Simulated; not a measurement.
# Timings for SiN2H5Cl: PBE, CCSD(T) and more

SiN2H5Cl has 9 atoms, and is taken here as neutral and with spin multiplicity 1. A run at the CCSD(T)/def2-TZVPP level (216 basis functions) finished in 1.8 min, on 4 threads of an AMD EPYC.

Neighbour distances: Si–Cl 2.07 Å, Si–N 1.63 to 1.85 Å, Si–H 1.48 Å, N–H 1.00 to 1.20 Å. The geometry comes from a search for a transition state. Single points, computed with an electronic-structure code. Hardware for each run: 4 threads of an AMD EPYC.

| Method | Basis | Energy (hartree) | Correlation energy (hartree) | HOMO–LUMO gap (eV) | Wall time | Notes |
| --- | --- | --- | --- | --- | --- | --- |
| LDA | def2-TZVPP (216 functions) | −858.77135 | – | – | 3.8 s |  |
| PBE-D4 | def2-TZVPP (216 functions) | −861.86237 | – | – | 4.4 s |  |
| B97M-V | def2-TZVPP (216 functions) | −862.11055 | – | – | 17 s |  |
| r²SCAN-D4 | def2-TZVPP (216 functions) | −862.21164 | – | – | 9.0 s |  |
| HF | STO-3G (33 functions) | −850.52609 | – | – | 0.56 s |  |
| B3LYP-D4 | def2-TZVPP (216 functions) | −862.37389 | – | – | 9.1 s |  |
| PBE0-D4 | def2-TZVPP (216 functions) | −861.92987 | – | 7.06 | 8.5 s |  |
| ωB97M-V | def2-TZVPP (216 functions) | −862.23518 | – | – | 15 s |  |
| PBE-QIDH | def2-TZVPP (216 functions) | −861.74166 | – | – | 14 s | 12 frozen orbitals |
| MP2 | def2-QZVPP (404 functions) | −861.19749 | −0.82567 | – | 29 s | 12 frozen orbitals |
| RPA@PBE | def2-TZVPP (216 functions) | −861.53070 | −1.23831 | – | 14 s | 12 frozen orbitals |
| CCSD(T) | def2-TZVPP (216 functions) | −861.17607 | −0.83212 | – | 1.8 min | 12 frozen orbitals |

With matching settings and hardware, PBE-QIDH/def2-TZVPP took about 3.2 times as long as PBE-D4/def2-TZVPP, RPA@PBE/def2-TZVPP about 3.1 times and CCSD(T)/def2-TZVPP about 25 times. No ratio to PBE-D4/def2-TZVPP is drawn for B3LYP-D4/def2-TZVPP, PBE0-D4/def2-TZVPP or MP2/def2-QZVPP, because of different settings or possibly different loads on the hosts.

The CCSD(T)/def2-TZVPP run was launched with `dft run in.yaml --threads 4 --pin off --events-out ev --progress --plain --max-ram 9574MiB`.

Times are wall-clock times, each measured once on a host shared with other jobs, which makes it rough. The program was a development build of December 2026, and later builds may differ in speed. Unless noted, its times include a search for a lower state from other starts. Results belong to these settings; their convergence is not shown here.
